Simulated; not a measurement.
# The cost of calculations on C2H13FN4Ti

C2H13FN4Ti has 21 atoms, and is taken here as neutral and with spin multiplicity 1. A run at the CCSD(T)/def2-TZVPP level took 57 s, on one NVIDIA H100 GPU and 4 threads of an AMD EPYC 7R13 (Zen 3). Every run below took under a minute.

Neighbour distances include: Ti–F 1.84 Å, Ti–N 1.89 to 2.24 Å, C–N 1.46 Å, N–H 1.02 Å. Single points, run with an electronic-structure code. Settings: def2-TZVPP. Each run used one NVIDIA H100 GPU and 4 threads of an AMD EPYC 7R13 (Zen 3).

| Method | Energy (hartree) | Dipole (D) | Wall time | Notes |
| --- | --- | --- | --- | --- |
| PBE-D4 | −1252.03733 | 3.07 | 2.9 s | also forces |
| r²SCAN-D4 | −1252.47993 | 3.15 | 3.0 s | also forces |
| B3LYP-D4 | −1252.76742 | 3.19 | 3.1 s | also forces |
| PBE0-D4 | −1252.06157 | 3.20 | 2.6 s | also forces |
| ωB97M-V | −1252.47311 | 3.17 | 4.0 s | also forces |
| B2PLYP | −1252.23816 | – | 3.2 s |  |
| MP2 | −1251.20124 | – | 2.7 s |  |
| CCSD(T) | −1251.33786 | – | 57 s |  |

No ratio to PBE-D4 is drawn for the higher levels, because of different settings or a GPU on a shared host.

Each time is the wall time of a single run on a shared host, where other jobs can slow it. Other jobs may have used the GPU too. The times of the program are those of a development build of December 2026. Unless noted, its times include a search for a lower state from other starts. The results hold for the settings shown, and need not be converged.
